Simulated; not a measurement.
# BNH2SF: results and run times by method

BNH2SF (SMILES [NH][B]F.[SH]) has 6 atoms, and is taken here as neutral and with spin multiplicity 2. A run at the r²SCAN-D4/def2-SVP level (70 basis functions) finished in 6.3 s, on 1 thread of an Arm Neoverse V1. Every run below took under ten seconds.

Neighbour distances: B–F 1.28 Å, B–N 1.25 Å, S–H 1.34 Å, N–H 0.99 Å. No bond of normal length joins BNHF and HS, which come within 2.10 Å. Single points, run with an electronic-structure code. Settings: unrestricted. Hardware for each run: 1 thread of an Arm Neoverse V1.
- r²SCAN-D4 (def2-SVP, 70 functions; no search from other starts): 6.3 s; energy −578.45535 hartree
- HF (STO-3G, 26 functions): 0.38 s; energy −570.46339 hartree

No ratio is drawn from the two times, since the runs differ in settings.

The r²SCAN-D4/def2-SVP run was launched with `dft run input.yaml --threads 1 --pin off --max-ram 2610MiB --events-out events.jsonl --progress --plain --runs-dir runs`.

Times are wall-clock times, each measured once on a host shared with other jobs, which makes it rough. The program was a development build of December 2026, and later builds may differ in speed. Unless noted, its times include a search for a lower state from other starts. The results hold for the settings shown, and need not be converged.
